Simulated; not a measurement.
# Timings for C11H9Cl3Ti: PBE and PBE0

C11H9Cl3Ti has 24 atoms, and is taken here with a charge of +1 and with spin multiplicity 2. A run at the PBE0-D4/def2-SVP level (284 basis functions) took 43 s, on 4 threads of an Arm Neoverse V1. Every run below took under a minute.

Neighbour distances: Ti–Cl 2.22 to 2.23 Å, Ti–C 2.36 to 2.38 Å, C–C 1.40 to 1.47 Å, C–H 1.09 to 1.10 Å. Single points, run with an electronic-structure code. Settings: def2-SVP (284 functions); unrestricted; no search from other starts. Each run used 4 threads of an Arm Neoverse V1.
- PBE-D4 (started from an earlier run): 23 s; energy −2652.47793 hartree
- PBE0-D4: 43 s; energy −2652.62120 hartree

No ratio is drawn from the two times, since the runs differ in settings.

The PBE0-D4 run was launched with `dft run in.yaml --threads 4 --pin off --events-out ev --progress --plain --max-ram 6963MiB`.

Times are wall-clock times, each measured once on a host shared with other jobs, which makes it rough. The times of the program are those of a development build of December 2026. The results hold for the settings shown, and need not be converged.
